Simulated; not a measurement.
# What r²SCAN and CCSD(T) cost for GeSiH5OBr

GeSiH5OBr (SMILES O[SiH2][GeH2][Br]) has 9 atoms, and is taken here as neutral and with spin multiplicity 1. A run at the CCSD(T)/def2-SVP level (121 basis functions) took 55 s, on 2 threads of an Intel Xeon at 2.5 GHz (Skylake/Cascade Lake). Every run below took under a minute.

Neighbour distances include: Ge–Br 2.36 Å, Ge–Si 2.39 Å, Si–O 1.66 Å, Ge–H 1.54 Å. Single points, computed with an electronic-structure code. Hardware for each run: 2 threads of an Intel Xeon at 2.5 GHz (Skylake/Cascade Lake).
- MP2 (def2-TZVPP, 239 functions; 24 frozen orbitals): 29 s; energy −5015.52860 hartree, correlation energy −0.89802 hartree
- CCSD(T) (def2-SVP, 121 functions; 24 frozen orbitals): 55 s; energy −5014.63743 hartree, correlation energy −0.79473 hartree

No cost ratio is given, since the runs differ in settings.

Another geometry was used too. Neighbour distances include: Ge–Br 2.30 Å, Ge–Si 2.37 Å, Si–O 1.62 Å, Ge–H 1.53 to 1.54 Å. Single point, computed with an electronic-structure code. Settings: def2-SVP (121 functions); no search from other starts. r²SCAN-D4 took 5.5 s on 2 threads of an Intel Xeon at 2.5 GHz (Skylake/Cascade Lake). Result: energy −5018.15236 hartree, HOMO–LUMO gap 5.15 eV.

The CCSD(T)/def2-SVP run was launched with `dft run input.yaml --threads 2 --pin off --max-ram 5220MiB --events-out events.jsonl --progress --plain --runs-dir runs`.

Times are wall-clock times, each measured once on a shared host, where other jobs can slow it. The program was a development build of December 2026, and later builds may differ in speed. Unless noted, its times include a search for a lower state from other starts. Results belong to these settings; their convergence is not shown here.
